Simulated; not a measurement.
How long does LC-ωPBE take for CH6OSSn?

CH6OSSn (SMILES C[S][SnH2][OH]) has 10 atoms, and is taken here as neutral and with spin multiplicity 3, which need not be its ground state. A run at the LC-ωPBE/def2-SVP level (102 basis functions) needed 6.0 s, on 4 threads of an Arm Neoverse V1. Every run below took under ten seconds.

Neighbour distances include: Sn–S 2.39 Å, Sn–O 1.97 Å, C–S 1.82 Å, Sn–H 1.70 to 1.71 Å. Single points, computed with an electronic-structure code. Settings: def2-SVP (102 functions); unrestricted; core potential. Each one ran with 4 threads of an Arm Neoverse V1.

Method   Energy (hartree)  Dipole (D)  Wall time  Notes
RPBE     −729.06935        2.56        5.5 s      also forces
LC-ωPBE  −728.88723        –           6.0 s

No cost ratio is given, since the runs differ in settings.

The LC-ωPBE run was launched with:
    dft run in.yaml --threads 4 --pin off --events-out ev --progress --plain --max-ram 10444MiB

Each time is the wall time of a single run on a shared host, where other jobs can slow it. The times of the program are those of a development build of December 2026. Unless noted, its times include a search for a lower state from other starts. The results hold for the settings shown, and need not be converged.
